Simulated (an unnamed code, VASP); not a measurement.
# How long does r²SCAN take for ZnTeS4?

The system is a crystal of composition ZnTeS4. A relaxation of cell and atoms at the r²SCAN+rVV10 level (6 atoms, 4×4×6 k mesh) needed 55 s in the unnamed code, on 2 threads of an AMD EPYC 7R13 (Zen 3).

Starting cell: 6 atoms, space group Cmmm, edges of 5.957, 5.957 and 3.676 Å, angles of 90°, 90° and 95.1°, 21.66 Å³ per atom. Relaxation of cell and atoms, run with the unnamed code. Settings: plane waves to 500 eV with PAW; a 4×4×6 k mesh; no spin polarisation. r²SCAN+rVV10 took 55 s on 2 threads of an AMD EPYC 7R13 (Zen 3). Result: relaxed volume 21.82 Å³/atom, no gap.

The cell is the same as at the start above. Single point with forces, stress and fields on a grid, run with VASP 6.6.1. Settings: plane waves to 500 eV with PAW (S, Te, Zn); a 4×4×6 k mesh; no spin polarisation; PBEsol. Result: no gap, pressure 0.0 GPa, largest force 0.026 eV/Å.

The r²SCAN+rVV10 run was launched with `dft run input.yaml --threads 2 --pin off --max-ram 29491MiB --backend cpu --events-out ev --progress --plain --runs-dir out`.

Each time is the wall time of a single run on a host shared with other jobs, which makes it rough. The times of the unnamed code are those of a development build of December 2026. The results hold for the settings shown, and need not be converged.
